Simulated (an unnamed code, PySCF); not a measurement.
# Ge2H4OCl4 at 11 levels of theory: results, times and hardware

Ge2H4OCl4 has 11 atoms, and is taken here as neutral and with spin multiplicity 1.

Neighbour distances include: Ge–Cl 2.13 to 2.69 Å, Ge–O 1.84 to 1.85 Å, Ge–H 1.53 Å, Cl–H 1.56 Å. The geometry comes from a search for a transition state. Single points, computed with the unnamed code. Settings: def2-TZVPP.

| Method | Energy (hartree) | Dipole (D) | Wall time | Hardware | Notes |
| --- | --- | --- | --- | --- | --- |
| LDA | −6059.88465 | 4.36 | 1.0 s | 8 threads, AMD EPYC 9R45 (Zen 5) | also forces |
| PBE-D4 | −6071.23979 | 4.30 | 1.4 s | 8 threads, AMD EPYC 9R45 (Zen 5) | also forces |
| B97M-V | −6071.41723 | 4.34 | 4.0 s | 8 threads, AMD EPYC 9R45 (Zen 5) | also forces |
| r²SCAN-D4 | −6072.52348 | 4.45 | 2.5 s | 8 threads, AMD EPYC 9R45 (Zen 5) | also forces |
| B3LYP-D4 | −6072.85842 | 4.48 | 3.6 s | 8 threads, AMD EPYC 9R45 (Zen 5) | also forces |
| PBE0-D4 | −6071.49218 | 4.51 | 3.6 s | 8 threads, AMD EPYC 9R45 (Zen 5) | also forces |
| ωB97M-V | −6072.34221 | 4.57 | 6.6 s | 8 threads, AMD EPYC 9R45 (Zen 5) | also forces |
| B2PLYP | −6071.29306 | – | 3.6 s | 8 threads, AMD EPYC 9R45 (Zen 5) |  |
| MP2 | −6067.42012 | – | 2.9 s | 8 threads, AMD EPYC 9R45 (Zen 5) |  |
| CCSD(T) | −6067.55214 | – | 2.1 min | 8 threads, AMD EPYC 9R45 (Zen 5) |  |
| CCSD(T) | −6067.81766 | – | 13 s | 1 × NVIDIA H100 + 2 threads, AMD EPYC 7R13 (Zen 3) |  |

With matching settings and hardware, r²SCAN-D4 took about 1.8 times as long as PBE-D4, and ωB97M-V about 4.8 times. No ratio to PBE-D4 is drawn for some of the others, since the runs differ in hardware or settings.

Neighbour distances include: Ge–Cl 2.13 to 2.69 Å, Ge–O 1.84 to 1.85 Å, Ge–H 1.53 Å, Cl–H 1.56 Å. The geometry comes from a search for a transition state. Single points, run with PySCF 2.14.0. Settings: def2-TZVPP (351 functions); density fitting. Each run used 4 threads of an Intel Xeon 6975P-C (Granite Rapids).

| Method | Energy (hartree) | HOMO–LUMO gap (eV) | Dipole (D) | Notes |
| --- | --- | --- | --- | --- |
| PBE-D4 | −6071.23991 | 3.72 | 4.29 |  |
| r²SCAN-D4 | −6072.52375 | 4.25 | 4.45 |  |
| B3LYP-D4 | −6072.85853 | 5.44 | 4.47 |  |
| PBE-QIDH | −6070.38653 | – | – | 49 frozen orbitals |

The PBE-QIDH run was launched with `python input.py`.

Each time is the wall time of a single run on a shared host, where other jobs can slow it. Other jobs may have used the GPU too. The unnamed code was a development build of December 2026, and later builds may differ in speed. Unless noted, its times include a search for a lower state from other starts. Results belong to these settings; their convergence is not shown here.
